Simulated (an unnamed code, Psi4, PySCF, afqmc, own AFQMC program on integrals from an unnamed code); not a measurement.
# What PBE cost for SiCl3

SiCl3 (SMILES Cl[Si](Cl)Cl) has 4 atoms, and is taken here as neutral and with spin multiplicity 2. A run at the AFQMC/CISD/def2-TZVP level (148 basis functions) finished in afqmc, on one NVIDIA H100 GPU and 2 threads of an AMD EPYC 7R13 (Zen 3), building on an earlier run.

Neighbour distances: Si–Cl 2.04 Å. Single points, run with the unnamed code. Settings: unrestricted.

| Method | Basis | Energy (hartree) | Correlation energy (hartree) | Wall time | Hardware | Notes |
| --- | --- | --- | --- | --- | --- | --- |
| PBE | aug-cc-pVDZ (108 functions) | −1669.50360 | – | 17 s | 1 thread, Arm Neoverse V2 |  |
| SVWN5 | aug-cc-pVDZ (108 functions) | −1664.61888 | – | 9.3 s | 1 thread, Arm Neoverse V2 |  |
| r²SCAN | aug-cc-pVDZ (108 functions) | −1670.10318 | – | 44 s | 1 thread, Arm Neoverse V2 |  |
| HF | aug-cc-pVDZ (108 functions) | −1667.56738 | – | 7.2 s | 1 thread, Arm Neoverse V2 |  |
| B3LYP | aug-cc-pVDZ (108 functions) | −1670.27016 | – | 25 s | 1 thread, Arm Neoverse V2 |  |
| PBE0 | aug-cc-pVDZ (108 functions) | −1669.64443 | – | 26 s | 1 thread, Arm Neoverse V2 |  |
| ωB97M-V | aug-cc-pVDZ (108 functions) | −1670.13543 | – | 2.7 min | 1 thread, Arm Neoverse V2 |  |
| B2PLYP | aug-cc-pVDZ (108 functions) | −1669.66366 | – | 32 s | 1 thread, Arm Neoverse V2 | 20 frozen orbitals |
| MP2 | aug-cc-pVDZ (108 functions) | −1668.07839 | −0.51100 | 7.5 s | 1 thread, Arm Neoverse V2 | 20 frozen orbitals |
| RPA@PBE | aug-cc-pVDZ (108 functions) | −1668.35295 | −0.82302 | 24 s | 1 thread, Arm Neoverse V2 | 20 frozen orbitals |
| CCSD(T) | aug-cc-pVDZ (108 functions) | −1668.13281 | −0.56543 | 91 s | 1 thread, Arm Neoverse V2 | 20 frozen orbitals |
| CCSD(T) | def2-QZVPP (280 functions) | −1668.45611 | −0.80591 | 1.9 min | 1 × NVIDIA H100 + 4 threads, AMD EPYC 7R13 (Zen 3) | 20 frozen orbitals |

No ratio to PBE/aug-cc-pVDZ is drawn for the higher levels, because of different hardware or settings or searches for a lower state. MP2/aug-cc-pVDZ gives 90 % of the correlation energy of CCSD(T)/aug-cc-pVDZ.

The geometry is the same as above. Single points, computed with PySCF 2.14.0. Settings: STO-3G (36 functions); unrestricted. Each one ran with 1 thread of an Intel Xeon Platinum 8488C (Sapphire Rapids).

| Method | Energy (hartree) | Correlation energy (hartree) | Dipole (D) | Notes |
| --- | --- | --- | --- | --- |
| PBE | −1651.02932 | – | 1.64 |  |
| r²SCAN | −1651.76298 | – | 1.84 |  |
| PBE0 | −1651.28796 | – | 1.89 |  |
| B2PLYP | −1651.17246 | – | – | 20 frozen orbitals |
| MP2 | −1649.50019 | −0.03801 | – | 20 frozen orbitals |
| CISD | −1649.50993 | −0.04775 | – | 20 frozen orbitals |
| CCSD(T) | −1649.51239 | −0.05021 | – | 20 frozen orbitals |
| CCSDT | −1649.51287 | −0.05069 | – | 20 frozen orbitals |

CCSDT lies 0.48 millihartree below CCSD(T).

Another geometry was used too. Neighbour distances: Si–Cl 2.06 Å. Single point, computed with afqmc (an in-house AFQMC program). Settings: def2-TZVP (148 functions); unrestricted; 25 correlated electrons; integrals made beforehand. AFQMC/CISD (phaseless, with the CISD trial state; statistical error 0.51 millihartree) result: energy −1668.33109 hartree.

Neighbour distances: Si–Cl 2.04 Å. Single points, computed with Psi4 1.11. Settings: aug-cc-pVDZ (108 functions); unrestricted.

| Method | Energy (hartree) | Correlation energy (hartree) | Dipole (D) | Hardware | Notes |
| --- | --- | --- | --- | --- | --- |
| PBE | −1669.50360 | – | 0.50 | 1 thread, Intel Xeon 6975P-C (Granite Rapids) |  |
| r²SCAN | −1670.10294 | – | 0.58 | 1 thread, Intel Xeon 6975P-C (Granite Rapids) | also forces |
| HF | −1667.56738 | – | 0.87 | 1 thread, Intel Xeon Platinum 8259CL (Cascade Lake) |  |
| PBE0 | −1669.64443 | – | 0.61 | 1 thread, Intel Xeon 6975P-C (Granite Rapids) | also forces |
| DSD-PBEP86 | −1668.92428 | – | – | 1 thread, Intel Xeon Platinum 8259CL (Cascade Lake) | 20 frozen orbitals; density fitting for correlation |
| MP2 | −1668.07839 | −0.51100 | – | 1 thread, Intel Xeon Platinum 8259CL (Cascade Lake) | 20 frozen orbitals |
| MP3 | −1668.11589 | −0.54851 | – | 1 thread, Intel Xeon Platinum 8259CL (Cascade Lake) | 20 frozen orbitals |
| CCSD | −1668.11561 | −0.54823 | – | 1 thread, Intel Xeon Platinum 8375C (Ice Lake) | 20 frozen orbitals |

At the same numerical settings on the same kind of machine, PBE0 took about as long as r²SCAN. No ratio to r²SCAN is drawn for the other higher levels, since the runs differ in hardware and settings. MP2 gives 93 % of the correlation energy of CCSD.

The AFQMC/CISD/def2-TZVP run was launched with `afqmc ham --method phaseless --trial cisd --walkers 500 --populations 10 --least-time 60 --time-step 0.005 --steps-per-block 50 --equilibration-blocks 28 --max-blocks 4000 --target-error 0.0003 --factor-cut 1e-05 --start spin_pure --seed 6589 --release-times 0.21,0.42,0.63,0.9 --release-step 0.03 --release-every 5 --taylor-order 6`.

Times are wall-clock times, each measured once on a shared host, where other jobs can slow it. Other jobs may have used the GPU too. The unnamed code was a development build of December 2026, and later builds may differ in speed. Unless noted, its times include a search for a lower state from other starts. Results belong to these settings; their convergence is not shown here.
